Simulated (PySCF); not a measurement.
# Timings for NdN3H9: M06-L, PBE0 and more

NdN3H9 has 13 atoms, and is taken here with a charge of +3 and with spin multiplicity 1. A run at the PBE0 level (120 basis functions) needed 13 s in PySCF, on 2 threads of an Intel Xeon Platinum 8488C (Sapphire Rapids), building on an earlier run. Every run below took under a minute.

Neighbour distances: Nd–N 2.48 Å, N–H 1.05 Å. Single points with forces, run with PySCF 2.14.0. Settings: Nd lcecp-1-SVP with ECP49, N def2-SVP, H def2-SVP (120 functions); density fitting; 3 f electrons in the core, outside the multiplicity; started from an earlier run. Each run used 2 threads of an Intel Xeon Platinum 8488C (Sapphire Rapids).

| Method | Energy (hartree) | HOMO–LUMO gap (eV) | Wall time |
| --- | --- | --- | --- |
| M06-L | −202.45332 | 6.40 | 24 s |
| HF | −201.02955 | 14.87 | 4.6 s |
| CAM-B3LYP | −202.33978 | 10.26 | 16 s |
| PBE0 | −202.26120 | 7.90 | 13 s |

No ratio to M06-L is drawn for CAM-B3LYP or PBE0, because of a start from an earlier run.

The PBE0 run was launched with `OMP_NUM_THREADS=2 python run.py`.

Each time is the wall time of a single run on a host shared with other jobs, which makes it rough. The results hold for the settings shown, and need not be converged.
